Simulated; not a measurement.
La8Sc2Ga6O24 at 2 levels of theory: results, times and hardware

The system is a supercell of composition La8Sc2Ga6O24. A run at the r²SCAN level (40 atoms, 1×1×1 shifted k mesh) took 14 s, on 7 threads of an Arm Neoverse V2.

Starting cell: 40 atoms, edges of 7.729 Å, angles of 90°, 11.54 Å³ per atom. Relaxation of the atoms, computed with an electronic-structure code. Further output: populations. Settings: plane waves to 420 eV with PAW; a 1×1×1 shifted k mesh; no spin polarisation; symmetry off. PBEsol took 46 s on 7 threads of an Arm Neoverse V2. Result: gap 4.70 eV.

Cell: 40 atoms, edges of 7.729 Å, angles of 90°, 11.54 Å³ per atom. Its atoms' positions may differ from those above. Single point with forces, populations and analysis of states, run with an electronic-structure code. Settings: plane waves to 500 eV with PAW; a 1×1×1 shifted k mesh; no spin polarisation; symmetry off. r²SCAN took 14 s on 7 threads of an Arm Neoverse V2. Result: gap 5.34 eV, largest force 0.208 eV/Å.

The r²SCAN run was launched with:
    dft run in.yaml --threads 7 --pin off --max-ram 13300MiB --runs-dir r --events-out ev --progress --plain

Each time is the wall time of a single run on a shared host, where other jobs can slow it. The program was a development build of December 2026, and later builds may differ in speed. Gaps lie between the cell's highest filled and lowest empty level on the k mesh. The 1×1×1 mesh is coarse, and a denser one would cost more. The results hold for the settings shown, and need not be converged.
